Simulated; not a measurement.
# C2H7BFO: results and run times by method

C2H7BFO (SMILES C[OH+]B(C)F) has 12 atoms, and is taken here with a charge of +1 and with spin multiplicity 1. A run at the CCSD(T)/def2-SVP level (105 basis functions) took 10 s, on 2 threads of an Arm Neoverse V1. Every run below took under a minute.

Neighbour distances include: C–O 1.48 Å, B–F 1.30 Å, B–O 1.47 Å, B–C 1.53 Å. Single points, run with an electronic-structure code. Hardware for each run: 2 threads of an Arm Neoverse V1.

| Method | Basis | Energy (hartree) | Correlation energy (hartree) | Wall time | Notes |
| --- | --- | --- | --- | --- | --- |
| MP2 | def2-TZVPP (253 functions) | −279.68335 | −0.92245 | 5.4 s | 5 frozen orbitals |
| CCSD(T) | def2-SVP (105 functions) | −279.22351 | −0.79549 | 10 s | 5 frozen orbitals |

No ratio is drawn from the two times, since the runs differ in settings.

Another geometry was used too. Neighbour distances include: C–O 1.44 Å, B–F 1.30 Å, B–O 1.42 Å, B–C 1.55 Å. Single point, computed with an electronic-structure code. Settings: def2-SVP (105 functions); no search from other starts. r²SCAN-D4 took 1.6 s on 2 threads of an Arm Neoverse V1. Result: energy −279.79094 hartree.

The CCSD(T)/def2-SVP run was launched with `dft run input.yaml --threads 2 --pin off --max-ram 4350MiB --events-out events.jsonl --progress --plain --runs-dir runs`.

Each time is the wall time of a single run on a shared host, where other jobs can slow it. The program was a development build of December 2026, and later builds may differ in speed. Unless noted, its times include a search for a lower state from other starts. Results belong to these settings; their convergence is not shown here.
